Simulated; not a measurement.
# Timings for C10H18O4: PBE and PBE0

C10H18O4 has 32 atoms, and is taken here with a charge of +1 and with spin multiplicity 2. A run at the PBE0-D4/def2-SVP level (286 basis functions) took 42 s, on 6 threads of an Intel Xeon at 2.5 GHz. Every run below took under a minute.

Neighbour distances: C–O 1.22 to 1.43 Å, C–C 1.52 to 1.55 Å, C–H 1.10 to 1.11 Å. Single points, run with an electronic-structure code. Settings: def2-SVP (286 functions); unrestricted; no search from other starts. Hardware for each run: 6 threads of an Intel Xeon at 2.5 GHz.

| Method | Energy (hartree) | Wall time | Notes |
| --- | --- | --- | --- |
| PBE-D4 | −691.19259 | 22 s | started from an earlier run |
| PBE0-D4 | −691.21479 | 42 s |  |

No cost ratio is given, since the runs differ in settings.

The PBE0-D4 run was launched with `dft run in.yaml --threads 6 --pin off --events-out ev --progress --plain --max-ram 7833MiB`.

Each time is the wall time of a single run on a host shared with other jobs, which makes it rough. The times of the program are those of a development build of December 2026. Results belong to these settings; their convergence is not shown here.
